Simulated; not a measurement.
CH4FGeSi at 4 levels of theory: results, times and hardware

CH4FGeSi (SMILES F[SiH2][CH2][Ge]) has 8 atoms, and is taken here as neutral and with spin multiplicity 2. A run at the CCSD(T)/def2-SVP level (98 basis functions) finished in 35 s, on 2 threads of an Intel Xeon Platinum 8259CL (Cascade Lake). Every run below took under a minute.

Neighbour distances include: Ge–C 2.06 Å, Si–F 1.67 Å, Si–C 1.86 Å, Si–H 1.49 Å. Single points, computed with an electronic-structure code. Settings: unrestricted. Each run used 2 threads of an Intel Xeon Platinum 8259CL (Cascade Lake).

Method   Basis                       Energy (hartree)  Correlation energy (hartree)  Dipole (D)  Wall time  Notes
PBE0     def2-TZVPD (210 functions)  −2506.40414       –                             1.98        21 s       also forces
MP2      def2-TZVPP (208 functions)  −2504.79134       −0.75407                      –           33 s       16 frozen orbitals
CCSD(T)  def2-SVP (98 functions)     −2504.15891       −0.66403                      –           35 s       16 frozen orbitals

No ratio to PBE0/def2-TZVPD is drawn for MP2/def2-TZVPP or CCSD(T)/def2-SVP, since the runs differ in settings.

Another geometry was used too. Neighbour distances include: Ge–C 2.05 Å, Si–F 1.63 Å, Si–C 1.89 Å, Si–H 1.46 Å. Single point, computed with an electronic-structure code. Settings: def2-SVP (98 functions); unrestricted; no search from other starts. r²SCAN-D4 took 4.5 s on 2 threads of an Intel Xeon Platinum 8259CL (Cascade Lake). Result: energy −2506.29429 hartree.

The CCSD(T)/def2-SVP run was launched with:
    dft run input.yaml --threads 2 --pin off --max-ram 4350MiB --events-out events.jsonl --progress --plain --runs-dir runs

Times are wall-clock times, each measured once on a shared host, where other jobs can slow it. The times of the program are those of a development build of December 2026. Unless noted, its times include a search for a lower state from other starts. Results belong to these settings; their convergence is not shown here.
